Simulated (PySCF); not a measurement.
# C5H6F2 at 4 levels of theory: results, times and hardware

C5H6F2 (SMILES CC1(F)CC=C1F) has 13 atoms, and is taken here as neutral and with spin multiplicity 1. An NMR calculation at the PBE0/pcSseg-1 level (149 basis functions) took 14 s in PySCF, on 1 thread of an Arm Neoverse V1. Every run below took under a minute.

Neighbour distances: C–F 1.32 to 1.38 Å, C–C 1.34 to 1.56 Å, C–H 1.09 to 1.10 Å. NMR calculations, run with PySCF 2.14.0 (with in-house routines). Settings: pcSseg-1 (149 functions); density fitting. Each one ran with 1 thread of an Arm Neoverse V1.

| Method | Mean C shielding (ppm) | Mean H shielding (ppm) | HOMO–LUMO gap (eV) | Wall time |
| --- | --- | --- | --- | --- |
| LDA | 90.9 | 28.45 | 5.26 | 17 s |
| OPBE | 102.3 | 28.88 | 5.44 | 22 s |
| CAM-B3LYP | 94.1 | 28.95 | 10.13 | 18 s |
| PBE0 | 97.9 | 28.89 | 7.61 | 14 s |

At the same numerical settings on the same kind of machine, PBE0 took about 0.80 times as long as LDA. A ratio under one can come from fewer iterations or a quieter host.

Each time is the wall time of a single run on a shared host, where other jobs can slow it. The results hold for the settings shown, and need not be converged.
